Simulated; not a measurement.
# Si2H6O3 at 4 levels of theory: results, times and hardware

Si2H6O3 has 11 atoms, and is taken here as neutral and with spin multiplicity 1. A geometry optimisation at the B3LYP-D4/STO-3G level (39 basis functions) took 50 s, on 1 thread of an Arm Neoverse V2. Every run below took under five minutes.

Neighbour distances at the start: Si–Si 2.22 Å, Si–O 1.68 Å, Si–H 1.46 Å, O–H 1.01 Å. Geometry optimisations, computed with an electronic-structure code.

| Method | Basis | Energy (hartree) | Dipole (D) | Wall time | Hardware |
| --- | --- | --- | --- | --- | --- |
| PBE | cc-pVDZ (108 functions) | −807.84630 | 1.55 | 15 s | 4 threads, Arm Neoverse V1 |
| HF | def2-SVP (108 functions) | −805.72509 | 2.09 | 16 s | 2 threads, Arm Neoverse V1 |
| B3LYP-D4 | STO-3G (39 functions) | −798.45121 | 1.42 | 50 s | 1 thread, Arm Neoverse V2 |
| PBE0-D4 | STO-3G (39 functions) | −798.00458 | 1.42 | 59 s | 1 thread, Arm Neoverse V1 |

No ratio to PBE/cc-pVDZ is drawn for B3LYP-D4/STO-3G or PBE0-D4/STO-3G, since the runs differ in hardware and settings.

The B3LYP-D4/STO-3G run was launched with `dft run input.yaml --threads 1 --pin off --max-ram 2048MiB --backend cpu --events-out ev --progress --plain --runs-dir out`.

Each time is the wall time of a single run on a host shared with other jobs, which makes it rough. The times of the program are those of a development build of December 2026. Unless noted, its times include a search for a lower state from other starts. Results belong to these settings; their convergence is not shown here.
